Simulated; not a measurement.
# CaCd16Si15P32 at 2 levels of theory: results, times and hardware

The system is a supercell of composition CaCd16Si15P32. A run at the HSE06 level (64 atoms, 1×1×1 shifted k mesh) needed 20 s, on one NVIDIA GB200 GPU and 8 threads of an Arm Neoverse V2. Every run below took under a minute.

Cell: 64 atoms, edges of 11.289, 11.289 and 10.501 Å, angles of 90°, 20.91 Å³ per atom. Single points with forces, populations and analysis of states, computed with an electronic-structure code. Settings: a 1×1×1 shifted k mesh; no spin polarisation; symmetry off. Each one ran with one NVIDIA GB200 GPU and 8 threads of an Arm Neoverse V2.

| Method | Basis | Gap (eV) | Largest force (eV/Å) | Wall time |
| --- | --- | --- | --- | --- |
| r²SCAN | PAW, 500 eV | 1.43 | 0.283 | 4.2 s |
| HSE06 | PAW, 420 eV | 1.88 | 0.332 | 20 s |

No cost ratio is given, since the runs differ in settings.

The HSE06 run was launched with `dft run in.yaml --threads 8 --pin off --max-ram 118750MiB --runs-dir r --events-out ev --progress --plain --backend cuda --devices 0, --max-vram 170GiB`.

Times are wall-clock times, each measured once on a host shared with other jobs, which makes it rough. Other jobs may have used the GPU too. The program was a development build of December 2026, and later builds may differ in speed. Gaps lie between the cell's highest filled and lowest empty level on the k mesh. The results hold for the settings shown, and need not be converged.
